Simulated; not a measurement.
How long does RPA@PBE take for K4H4?

K4H4 has 8 atoms, and is taken here as neutral and with spin multiplicity 3, which need not be its ground state. A run at the RPA@PBE/def2-TZVP level (156 basis functions) needed 7.5 s, on 4 threads of an Arm Neoverse V2, building on an earlier run. Every run below took under a minute.

Neighbour distances: K–K 3.77 to 5.03 Å, K–H 2.48 to 2.70 Å, H–H 0.76 Å. No bond of normal length joins K4H2 and H2, which come within 2.54 Å. Single points, computed with an electronic-structure code. Settings: def2-TZVP (156 functions); unrestricted; no search from other starts; started from an earlier run. Hardware for each run: 4 threads of an Arm Neoverse V2.

Method     Energy (hartree)  Correlation energy (hartree)  Wall time  Notes
BLYP-D4    −2402.02851       –                             6.0 s
PBE-D4     −2401.15747       –                             5.5 s
r²SCAN-D4  −2401.88357       –                             13 s
HSE06-D4   −2401.31777       –                             8.0 s
PBE0-D4    −2401.35200       –                             8.5 s
ωB97M-V    −2401.89856       –                             29 s
B2PLYP     −2401.41711       –                             9.0 s      20 frozen orbitals
MP2        −2399.59778       −0.70649                      2.9 s      20 frozen orbitals
RPA@PBE    −2400.03773       −1.17689                      7.5 s      20 frozen orbitals

No ratio to PBE-D4 is drawn for the higher levels, because of a start from an earlier run.

The RPA@PBE run was launched with:
    dft run in.yaml --threads 4 --pin off --events-out ev --progress --plain --max-ram 3916MiB

Times are wall-clock times, each measured once on a host shared with other jobs, which makes it rough. The times of the program are those of a development build of December 2026. The results hold for the settings shown, and need not be converged.
